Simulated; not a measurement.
Au2Ag2 at 8 levels of theory: results, times and hardware

Au2Ag2 has 4 atoms, and is taken here as neutral and with spin multiplicity 3, which need not be its ground state. A run at the RPA@PBE/def2-TZVP level (160 basis functions) took 10 s, on 4 threads of an Arm Neoverse V2, building on an earlier run. Every run below took under a minute.

Neighbour distances: Au–Au 2.83 Å, Au–Ag 2.72 Å. Single points, run with an electronic-structure code. Settings: def2-TZVP (160 functions); unrestricted; no search from other starts; core potential; started from an earlier run. Hardware for each run: 4 threads of an Arm Neoverse V2.

Method     Energy (hartree)  Correlation energy (hartree)  Wall time  Notes
PBE-D4     −565.64630        –                             3.4 s
B97M-V     −565.48345        –                             17 s
r²SCAN-D4  −565.74475        –                             9.5 s
PBE0-D4    −565.50414        –                             7.0 s
ωB97M-V    −565.19433        –                             20 s
ωB97X-V    −565.36469        –                             16 s
MP2        −563.69905        −1.83327                      4.4 s      no frozen orbitals
RPA@PBE    −564.10493        −2.33679                      10 s       no frozen orbitals

No ratio to PBE-D4 is drawn for the higher levels, because of a start from an earlier run.

The RPA@PBE run was launched with:
    dft run in.yaml --threads 4 --pin off --events-out ev --progress --plain --max-ram 3916MiB

Times are wall-clock times, each measured once on a shared host, where other jobs can slow it. The program was a development build of December 2026, and later builds may differ in speed. The results hold for the settings shown, and need not be converged.
